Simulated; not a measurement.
# What CAM-B3LYP and PBE0 cost for WH5BrF2

WH5BrF2 has 9 atoms, and is taken here as neutral and with spin multiplicity 1. A geometry optimisation at the PBE0/def2-SVP level (117 basis functions) took 24 s, on 2 threads of an Intel Xeon Platinum 8488C (Sapphire Rapids). Every run below took under a minute.

Neighbour distances at the start: W–Br 2.56 Å, W–F 1.82 Å, W–H 1.67 to 1.68 Å, F–H 0.93 Å. No bond of normal length joins WH4BrF and HF, which come within 2.72 Å. Geometry optimisation, run with an electronic-structure code. Settings: def2-SVP (117 functions); core potential. PBE0 took 24 s on 2 threads of an Intel Xeon Platinum 8488C (Sapphire Rapids). Result: energy −2842.99055 hartree, dipole 0.80 D.

Neighbour distances at the start: W–Br 2.56 Å, W–F 1.82 Å, W–H 1.67 to 1.68 Å, F–H 0.93 Å. No bond of normal length joins WH4BrF and HF, which come within 2.71 Å. Geometry optimisation, computed with an electronic-structure code. Settings: def2-SVP (117 functions); core potential. CAM-B3LYP-D4 took 17 s on 4 threads of an Arm Neoverse V2. Result: energy −2843.51985 hartree, dipole 0.90 D.

The PBE0 run was launched with `dft run input.yaml --threads 2 --pin off --max-ram 3072MiB --backend cpu --events-out ev --progress --plain --runs-dir out`.

Times are wall-clock times, each measured once on a host shared with other jobs, which makes it rough. The times of the program are those of a development build of December 2026. Unless noted, its times include a search for a lower state from other starts. Results belong to these settings; their convergence is not shown here.
